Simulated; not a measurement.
# What PBE and CCSD(T) cost for CH5BOSi

CH5BOSi has 9 atoms, and is taken here as neutral and with spin multiplicity 1. A run at the CCSD(T)/def2-TZVPP level (205 basis functions) took 65 s, on 2 threads of an Arm Neoverse V1. Every run below took under five minutes.

Neighbour distances include: Si–O 1.79 Å, B–Si 2.18 Å, B–O 1.32 Å, B–C 1.55 Å. Single points, run with an electronic-structure code. Settings: def2-TZVPP (205 functions). Each run used 2 threads of an Arm Neoverse V1.

| Method | Energy (hartree) | Correlation energy (hartree) | HOMO–LUMO gap (eV) | Wall time | Notes |
| --- | --- | --- | --- | --- | --- |
| PBE-D4 | −430.44639 | – | – | 2.3 s |  |
| r²SCAN-D4 | −430.66258 | – | – | 4.6 s |  |
| B3LYP-D4 | −430.81058 | – | – | 2.8 s |  |
| PBE0-D4 | −430.48432 | – | 5.26 | 2.8 s |  |
| ωB97M-V | −430.69188 | – | – | 9.0 s |  |
| CCSD(T) | −430.03536 | −0.68872 | – | 65 s | 8 frozen orbitals |

At the same numerical settings on the same kind of machine, r²SCAN-D4 took about 2.0 times as long as PBE-D4, ωB97M-V about 4.0 times and CCSD(T) about 29 times.

The CCSD(T) run was launched with `dft run in.yaml --threads 2 --pin off --events-out ev --progress --plain --max-ram 4352MiB`.

Times are wall-clock times, each measured once on a host shared with other jobs, which makes it rough. The program was a development build of December 2026, and later builds may differ in speed. Unless noted, its times include a search for a lower state from other starts. Results belong to these settings; their convergence is not shown here.
